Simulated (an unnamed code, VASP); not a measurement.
# What PBEsol and HSE06 cost for CsPbBr3

The system is a periodic cell of composition CsPbBr3. A run at the HSE06 level (40 atoms, 1×1×1 shifted k mesh) needed 52 s in the unnamed code, on one NVIDIA H100 GPU and 2 threads of an AMD EPYC 7R13 (Zen 3).

Cell: 40 atoms, space group Pm-3m, edges of 11.763 Å, angles of 90°, 40.69 Å³ per atom. Single points with forces, populations and analysis of states, run with the unnamed code. Settings: a 1×1×1 shifted k mesh; no spin polarisation; symmetry off.

| Method | Basis | Gap (eV) | Wall time | Hardware | Notes |
| --- | --- | --- | --- | --- | --- |
| PBEsol | PAW, 420 eV | 3.06 | 68 s | 2 threads, AMD EPYC 7R13 (Zen 3) | also stress |
| r²SCAN | PAW, 500 eV | 3.47 | 2.3 min | 2 threads, AMD EPYC 7R13 (Zen 3) | also fields on a grid |
| HSE06 | PAW, 420 eV | 3.88 | 52 s | 1 × NVIDIA H100 + 2 threads, AMD EPYC 7R13 (Zen 3) |  |

No ratio to PBEsol is drawn for r²SCAN or HSE06, since the runs differ in hardware or settings. From PBEsol to HSE06 the gap goes from 3.06 to 3.88 eV.

The cell is the same as above. Single points, run with VASP 6.6.1. Settings: no spin polarisation.

| Method | Basis | k mesh | Gap (eV) | Pressure (GPa) | Notes |
| --- | --- | --- | --- | --- | --- |
| PBEsol | PAW (Br, Cs_sv, Pb_d), 500 eV | 1×1×1 shifted | 3.06 | −0.2 | symmetry off; also fields on a grid |
| r²SCAN | PAW (Br, Cs_sv, Pb_d), 550 eV | 1×1×1 | 1.91 | 2.0 |  |
| HSE06 | PAW (Br, Cs_sv, Pb_d), 400 eV | 1×1×1 shifted | 3.89 | 0.7 | PRECFOCK = Fast; symmetry off; also fields on a grid |

The HSE06 (unnamed code) run was launched with `dft run in.yaml --threads 2 --pin off --max-ram 20900MiB --runs-dir r --events-out ev --progress --plain --backend cuda --devices 0, --max-vram 18GiB`.

Each time is the wall time of a single run on a shared host, where other jobs can slow it. Other jobs may have used the GPU too. The times of the unnamed code are those of a development build of December 2026. Gaps are read on the k mesh, which can miss the band edges. The results hold for the settings shown, and need not be converged.
